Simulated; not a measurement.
# C6H7BO: results and run times by method

C6H7BO (SMILES C=CC1=CC(O)=CB1) has 15 atoms, and is taken here as neutral and with spin multiplicity 1. A run at the r²SCAN-D4/def2-SVP level (147 basis functions) took 5.1 s, on 2 threads of an Intel Xeon at 2.5 GHz (Skylake/Cascade Lake). Every run below took under ten seconds.

Neighbour distances include: C–O 1.34 Å, C–C 1.33 to 1.48 Å, B–C 1.53 to 1.61 Å, O–H 0.97 Å. Single points, run with an electronic-structure code. Each one ran with 2 threads of an Intel Xeon at 2.5 GHz (Skylake/Cascade Lake).

| Method | Basis | Energy (hartree) | HOMO–LUMO gap (eV) | Wall time | Notes |
| --- | --- | --- | --- | --- | --- |
| r²SCAN-D4 | def2-SVP (147 functions) | −332.41704 | 1.82 | 5.1 s | no search from other starts |
| HF | STO-3G (47 functions) | −326.61204 | – | 0.92 s |  |

No ratio is drawn from the two times, since the runs differ in settings.

The r²SCAN-D4/def2-SVP run was launched with `dft run input.yaml --threads 2 --pin off --max-ram 5220MiB --events-out events.jsonl --progress --plain --runs-dir runs`.

Each time is the wall time of a single run on a shared host, where other jobs can slow it. The program was a development build of December 2026, and later builds may differ in speed. Unless noted, its times include a search for a lower state from other starts. Results belong to these settings; their convergence is not shown here.
